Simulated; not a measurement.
# Mg8Al16SbO31: results and run times by method

The system is a supercell of composition Mg8Al16SbO31 with a charge of −1 per cell. A run at the HSE06 level (56 atoms, 1×1×1 shifted k mesh) needed 14 s, on one NVIDIA H100 GPU and 2 threads of an AMD EPYC 7R13 (Zen 3).

Cell: 56 atoms, edges of 8.106 Å, angles of 90°, 9.51 Å³ per atom. Single point with forces, populations and analysis of states, computed with an electronic-structure code. Settings: plane waves to 420 eV with PAW; a 1×1×1 shifted k mesh; no spin polarisation; symmetry off. HSE06 took 14 s on one NVIDIA H100 GPU and 2 threads of an AMD EPYC 7R13 (Zen 3). Result: gap 4.27 eV, largest force 0.295 eV/Å.

Starting cell: 56 atoms, edges of 8.106 Å, angles of 90°, 9.51 Å³ per atom. Its atoms' positions may differ from those above. Relaxation of the atoms, run with an electronic-structure code. Further output: populations and fields on a grid. Settings: plane waves to 420 eV with PAW; a 1×1×1 shifted k mesh; no spin polarisation; symmetry off. PBEsol took 12 s on one NVIDIA H100 GPU and 2 threads of an AMD EPYC 7R13 (Zen 3). Result: gap 3.01 eV.

The HSE06 run was launched with `dft run in.yaml --threads 2 --pin off --max-ram 19000MiB --runs-dir r --events-out ev --progress --plain --backend cuda --devices 0, --max-vram 18GiB`.

Times are wall-clock times, each measured once on a shared host, where other jobs can slow it. Other jobs may have used the GPU too. The times of the program are those of a development build of December 2026. Gaps lie between the cell's highest filled and lowest empty level on the k mesh. The 1×1×1 mesh is coarse, and a denser one would cost more. The results hold for the settings shown, and need not be converged.
